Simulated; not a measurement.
# What HF and r²SCAN cost for AlN2H3S

AlN2H3S has 7 atoms, and is taken here as neutral and with spin multiplicity 1. A run at the r²SCAN-D4/def2-SVP level (79 basis functions) finished in 1.1 s, on 2 threads of an Arm Neoverse V2. Every run below took under ten seconds.

Neighbour distances include: Al–S 2.21 Å, Al–N 1.98 to 2.21 Å, N–N 1.12 Å, S–H 1.33 Å. Single points, run with an electronic-structure code. Hardware for each run: 2 threads of an Arm Neoverse V2.
- r²SCAN-D4 (def2-SVP, 79 functions; no search from other starts): 1.1 s; energy −751.52996 hartree
- HF (STO-3G, 31 functions): 0.08 s; energy −741.39754 hartree

No cost ratio is given, since the runs differ in settings.

The r²SCAN-D4/def2-SVP run was launched with `dft run input.yaml --threads 2 --pin off --max-ram 4350MiB --events-out events.jsonl --progress --plain --runs-dir runs`.

Times are wall-clock times, each measured once on a shared host, where other jobs can slow it. The times of the program are those of a development build of December 2026. Unless noted, its times include a search for a lower state from other starts. Results belong to these settings; their convergence is not shown here.
